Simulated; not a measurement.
# Timings for C3H4AlClO3: r²SCAN and PBE0

C3H4AlClO3 (SMILES [OH][Al-]1([Cl])[O]C=CC=[O+]1) has 12 atoms, and is taken here as neutral and with spin multiplicity 3, which need not be its ground state. A run at the PBE0/def2-SVPD level (212 basis functions) needed 21 s, on 2 threads of an Arm Neoverse V1.

Neighbour distances include: Al–Cl 2.11 Å, Al–O 1.70 to 1.84 Å, C–O 1.27 Å, C–C 1.40 Å. Single point, computed with an electronic-structure code. Settings: def2-SVPD (212 functions); unrestricted. PBE0 took 21 s on 2 threads of an Arm Neoverse V1. Result: energy −1044.05039 hartree.

Another geometry was used too. Neighbour distances include: Al–Cl 2.04 Å, Al–O 1.64 to 1.83 Å, C–O 1.26 Å, C–C 1.39 Å. Single point, run with an electronic-structure code. Settings: def2-SVP (140 functions); unrestricted; no search from other starts. r²SCAN-D4 took 7.8 s on 2 threads of an Arm Neoverse V1. Result: energy −1044.42573 hartree.

The PBE0/def2-SVPD run was launched with `dft run input.yaml --threads 2 --pin off --max-ram 6090MiB --events-out events.jsonl --progress --plain --runs-dir runs`.

Each time is the wall time of a single run on a host shared with other jobs, which makes it rough. The times of the program are those of a development build of December 2026. Unless noted, its times include a search for a lower state from other starts. The results hold for the settings shown, and need not be converged.
